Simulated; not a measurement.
# C6H8S2: results and run times by method

C6H8S2 (SMILES C=C1CCC(=S)CS1) has 16 atoms, and is taken here as neutral and with spin multiplicity 1. A run at the CCSD(T)/def2-SVP level (160 basis functions) finished in 46 s, on 4 threads of an Arm Neoverse V1.

Neighbour distances: C–S 1.63 to 1.85 Å, C–C 1.34 to 1.55 Å, C–H 1.09 to 1.11 Å. Single points, run with an electronic-structure code. Each run used 4 threads of an Arm Neoverse V1.
- MP2 (def2-TZVPP, 382 functions; 16 frozen orbitals): 18 s; energy −1028.32054 hartree, correlation energy −1.32721 hartree
- CCSD(T) (def2-SVP, 160 functions; 16 frozen orbitals): 46 s; energy −1027.65287 hartree, correlation energy −1.19114 hartree

No cost ratio is given, since the runs differ in settings.

Another geometry was used too. Neighbour distances: C–S 1.62 to 1.85 Å, C–C 1.32 to 1.54 Å, C–H 1.08 to 1.09 Å. Single point, run with an electronic-structure code. Settings: def2-SVP (160 functions); no search from other starts. r²SCAN-D4 took 2.5 s on 4 threads of an Arm Neoverse V1. Result: energy −1029.19156 hartree.

The CCSD(T)/def2-SVP run was launched with `dft run input.yaml --threads 4 --pin off --max-ram 7830MiB --events-out events.jsonl --progress --plain --runs-dir runs`.

Each time is the wall time of a single run on a host shared with other jobs, which makes it rough. The times of the program are those of a development build of December 2026. Unless noted, its times include a search for a lower state from other starts. Results belong to these settings; their convergence is not shown here.
